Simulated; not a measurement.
# What PBE and r²SCAN cost for TiMoSi4

The system is a crystal of composition TiMoSi4. A run at the r²SCAN level (6 atoms, 12×12×6 k mesh) took 2.9 min, on 1 thread of an Intel Xeon Platinum 8375C (Ice Lake). Every run below took under five minutes.

Cell: 6 atoms, space group P4/mmm, edges of 3.204, 3.204 and 8.121 Å, angles of 90°, 13.90 Å³ per atom. Single points with forces, stress, bands on a path, DOS, Bader charges and populations, computed with an electronic-structure code. Settings: a 12×12×6 k mesh; no spin polarisation. Each one ran with 1 thread of an Intel Xeon Platinum 8375C (Ice Lake).

| Method | Basis | Gap (eV) | Pressure (GPa) | Largest force (eV/Å) | Wall time |
| --- | --- | --- | --- | --- | --- |
| PBE | PAW, 420 eV | none | 0.0 | 0.008 | 98 s |
| r²SCAN | PAW, 500 eV | none | −3.1 | 0.086 | 2.9 min |

No cost ratio is given, since the runs differ in settings.

The r²SCAN run was launched with `dft run input.yaml --threads 1 --pin off --max-ram 2560MiB --backend cpu --events-out ev --progress --plain --runs-dir out`.

Times are wall-clock times, each measured once on a host shared with other jobs, which makes it rough. The program was a development build of December 2026, and later builds may differ in speed. Results belong to these settings; their convergence is not shown here.
